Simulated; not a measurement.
# Timings for C5H10OS: r²SCAN, CCSD(T) and more

C5H10OS (SMILES OC1CCC(S)C1) has 17 atoms, and is taken here as neutral and with spin multiplicity 1. A run at the CCSD(T)/def2-SVP level (152 basis functions) finished in 1.7 min, on 2 threads of an Intel Xeon at 2.5 GHz (Skylake/Cascade Lake). Every run below took under five minutes.

Neighbour distances include: C–S 1.84 Å, C–O 1.40 Å, C–C 1.53 to 1.55 Å, S–H 1.35 Å. Single points, computed with an electronic-structure code. Each run used 2 threads of an Intel Xeon at 2.5 GHz (Skylake/Cascade Lake).

| Method | Basis | Energy (hartree) | Correlation energy (hartree) | Wall time | Notes |
| --- | --- | --- | --- | --- | --- |
| MP2 | def2-TZVPP (368 functions) | −668.93782 | −1.27636 | 47 s | 11 frozen orbitals |
| CCSD(T) | def2-SVP (152 functions) | −668.35164 | −1.13147 | 1.7 min | 11 frozen orbitals |

No cost ratio is given, since the runs differ in settings.

Another geometry was used too. Neighbour distances include: C–S 1.83 Å, C–O 1.42 Å, C–C 1.52 to 1.54 Å, S–H 1.33 Å. Single point, run with an electronic-structure code. Settings: def2-SVP (152 functions); no search from other starts. r²SCAN-D4 took 6.9 s on 2 threads of an Intel Xeon at 2.5 GHz (Skylake/Cascade Lake). Result: energy −669.45444 hartree, HOMO–LUMO gap 6.10 eV.

The CCSD(T)/def2-SVP run was launched with `dft run input.yaml --threads 2 --pin off --max-ram 5220MiB --events-out events.jsonl --progress --plain --runs-dir runs`.

Each time is the wall time of a single run on a host shared with other jobs, which makes it rough. The times of the program are those of a development build of December 2026. Unless noted, its times include a search for a lower state from other starts. Results belong to these settings; their convergence is not shown here.
